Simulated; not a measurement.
# What r²SCAN and CCSD(T) cost for C5H6BF2N

C5H6BF2N (SMILES Cn1ccc(B(F)F)c1) has 15 atoms, and is taken here as neutral and with spin multiplicity 1. A run at the CCSD(T)/def2-SVP level (156 basis functions) finished in 56 s, on 4 threads of an Arm Neoverse V2. Every run below took under a minute.

Neighbour distances include: B–F 1.33 Å, C–N 1.36 to 1.45 Å, C–C 1.38 to 1.44 Å, B–C 1.53 Å. Single points, run with an electronic-structure code. Hardware for each run: 4 threads of an Arm Neoverse V2.
- MP2 (def2-TZVPP, 363 functions; 9 frozen orbitals): 10 s; energy −472.76051 hartree, correlation energy −1.59375 hartree
- CCSD(T) (def2-SVP, 156 functions; 9 frozen orbitals): 56 s; energy −471.97884 hartree, correlation energy −1.35935 hartree

No cost ratio is given, since the runs differ in settings.

Another geometry was used too. Neighbour distances include: B–F 1.33 Å, C–N 1.35 to 1.44 Å, C–C 1.36 to 1.43 Å, B–C 1.53 Å. Single point, run with an electronic-structure code. Settings: def2-SVP (156 functions); no search from other starts. r²SCAN-D4 took 2.1 s on 4 threads of an Arm Neoverse V2. Result: energy −472.96645 hartree.

The CCSD(T)/def2-SVP run was launched with `dft run input.yaml --threads 4 --pin off --max-ram 7830MiB --events-out events.jsonl --progress --plain --runs-dir runs`.

Times are wall-clock times, each measured once on a shared host, where other jobs can slow it. The program was a development build of December 2026, and later builds may differ in speed. Unless noted, its times include a search for a lower state from other starts. The results hold for the settings shown, and need not be converged.
